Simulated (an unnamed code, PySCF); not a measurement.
# How long does HSE06 take for C4H5NO?

C4H5NO (SMILES C=COCC#N) has 11 atoms, and is taken here as neutral and with spin multiplicity 1. An NMR calculation at the HSE06/IGLO-III level (260 basis functions) finished in 66 s in PySCF, on 1 thread of an Arm Neoverse V1.

Neighbour distances: C–O 1.36 to 1.41 Å, C–N 1.14 Å, C–C 1.32 to 1.45 Å, C–H 1.07 to 1.10 Å. Single points, computed with the unnamed code. Hardware for each run: 2 threads of an Intel Xeon Platinum 8375C (Ice Lake).

| Method | Basis | Energy (hartree) | Notes |
| --- | --- | --- | --- |
| r²SCAN-D4 | def2-SVP (109 functions) | −284.95975 | no search from other starts |
| HF | STO-3G (35 functions) | −280.03135 |  |

Neighbour distances: C–O 1.36 to 1.41 Å, C–N 1.14 Å, C–C 1.32 to 1.45 Å, C–H 1.07 to 1.10 Å. NMR calculation with field gradients, run with PySCF 2.14.0 (with in-house routines). Settings: IGLO-III (260 functions); density fitting. HSE06 took 66 s on 1 thread of an Arm Neoverse V1. Result: mean C shielding 78.6 ppm, mean H shielding 26.96 ppm, HOMO–LUMO gap 6.58 eV.

The r²SCAN-D4/def2-SVP run was launched with `dft run input.yaml --threads 2 --pin off --max-ram 4350MiB --events-out events.jsonl --progress --plain --runs-dir runs`.

Times are wall-clock times, each measured once on a host shared with other jobs, which makes it rough. The unnamed code was a development build of December 2026. Results belong to these settings; their convergence is not shown here.
